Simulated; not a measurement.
# What r²SCAN and CCSD(T) cost for C5H5ClN2

C5H5ClN2 (SMILES Nc1cnccc1Cl) has 13 atoms, and is taken here as neutral and with spin multiplicity 1. A run at the CCSD(T)/def2-SVP level (141 basis functions) needed 60 s, on 2 threads of an Arm Neoverse V1. Every run below took under five minutes.

Neighbour distances include: C–Cl 1.75 Å, C–N 1.33 to 1.37 Å, C–C 1.39 to 1.42 Å, N–H 1.01 Å. Single points, computed with an electronic-structure code. Each one ran with 2 threads of an Arm Neoverse V1.

| Method | Basis | Energy (hartree) | Correlation energy (hartree) | Wall time | Notes |
| --- | --- | --- | --- | --- | --- |
| MP2 | def2-TZVPP (329 functions) | −762.14517 | −1.38255 | 19 s | 12 frozen orbitals |
| CCSD(T) | def2-SVP (141 functions) | −761.46690 | −1.20005 | 60 s | 12 frozen orbitals |

No cost ratio is given, since the runs differ in settings.

Another geometry was used too. Neighbour distances include: C–Cl 1.74 Å, C–N 1.31 to 1.37 Å, C–C 1.38 to 1.40 Å, N–H 1.01 Å. Single point, run with an electronic-structure code. Settings: def2-SVP (141 functions); no search from other starts. r²SCAN-D4 took 4.2 s on 2 threads of an Arm Neoverse V1. Result: energy −762.68111 hartree, HOMO–LUMO gap 4.06 eV.

The CCSD(T)/def2-SVP run was launched with `dft run input.yaml --threads 2 --pin off --max-ram 5220MiB --events-out events.jsonl --progress --plain --runs-dir runs`.

Each time is the wall time of a single run on a host shared with other jobs, which makes it rough. The times of the program are those of a development build of December 2026. Unless noted, its times include a search for a lower state from other starts. The results hold for the settings shown, and need not be converged.
